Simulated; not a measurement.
# The cost of calculations on Cs3H2

Cs3H2 has 5 atoms, and is taken here with a charge of −1 and with spin multiplicity 1. A run at the CCSD(T)/def2-TZVPD level (114 basis functions) needed 10 s, on 4 threads of an Arm Neoverse V2, building on an earlier run. Every run below took under a minute.

Neighbour distances: Cs–Cs 4.31 to 5.44 Å, Cs–H 2.67 to 2.89 Å. Single points, run with an electronic-structure code. Settings: def2-TZVPD (114 functions); core potential. Each run used 4 threads of an Arm Neoverse V2.

| Method | Energy (hartree) | Correlation energy (hartree) | HOMO–LUMO gap (eV) | Wall time | Notes |
| --- | --- | --- | --- | --- | --- |
| PBE-D4 | −61.67321 | – | – | 1.9 s | no search from other starts; started from an earlier run |
| r²SCAN-D4 | −61.66243 | – | 0.11 | 4.3 s | no search from other starts; started from an earlier run |
| PBE0-D4 | −61.64825 | – | 0.49 | 6.0 s |  |
| CCSD(T) | −61.10041 | −0.42345 | – | 10 s | no frozen orbitals; no search from other starts; started from an earlier run |

No ratio to PBE-D4 is drawn for r²SCAN-D4, PBE0-D4 or CCSD(T), because of different settings or a start from an earlier run. The highest filled level lies above zero in at least one run, where the extra charge is then held only by the finite basis.

The CCSD(T) run was launched with `dft run in.yaml --threads 4 --pin off --events-out ev --progress --plain --max-ram 3916MiB`.

Each time is the wall time of a single run on a host shared with other jobs, which makes it rough. The program was a development build of December 2026, and later builds may differ in speed. Unless noted, its times include a search for a lower state from other starts. Results belong to these settings; their convergence is not shown here.
